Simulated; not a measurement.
# What HF and r²SCAN cost for C5H6N2O

C5H6N2O (SMILES Nn1cccc1C=O) has 14 atoms, and is taken here as neutral and with spin multiplicity 1. A run at the r²SCAN-D4/def2-SVP level (142 basis functions) finished in 6.0 s, on 2 threads of an Intel Xeon at 2.5 GHz (Skylake/Cascade Lake).

Neighbour distances include: C–O 1.22 Å, N–N 1.38 Å, C–N 1.34 to 1.38 Å, C–C 1.39 to 1.43 Å. Single points, computed with an electronic-structure code. Each run used 2 threads of an Intel Xeon at 2.5 GHz (Skylake/Cascade Lake).

| Method | Basis | Energy (hartree) | HOMO–LUMO gap (eV) | Wall time | Notes |
| --- | --- | --- | --- | --- | --- |
| r²SCAN-D4 | def2-SVP (142 functions) | −378.33959 | 3.46 | 6.0 s | no search from other starts |
| HF | STO-3G (46 functions) | −371.74081 | – | 1.1 s |  |

No cost ratio is given, since the runs differ in settings.

The r²SCAN-D4/def2-SVP run was launched with `dft run input.yaml --threads 2 --pin off --max-ram 5220MiB --events-out events.jsonl --progress --plain --runs-dir runs`.

Each time is the wall time of a single run on a shared host, where other jobs can slow it. The times of the program are those of a development build of December 2026. Unless noted, its times include a search for a lower state from other starts. Results belong to these settings; their convergence is not shown here.
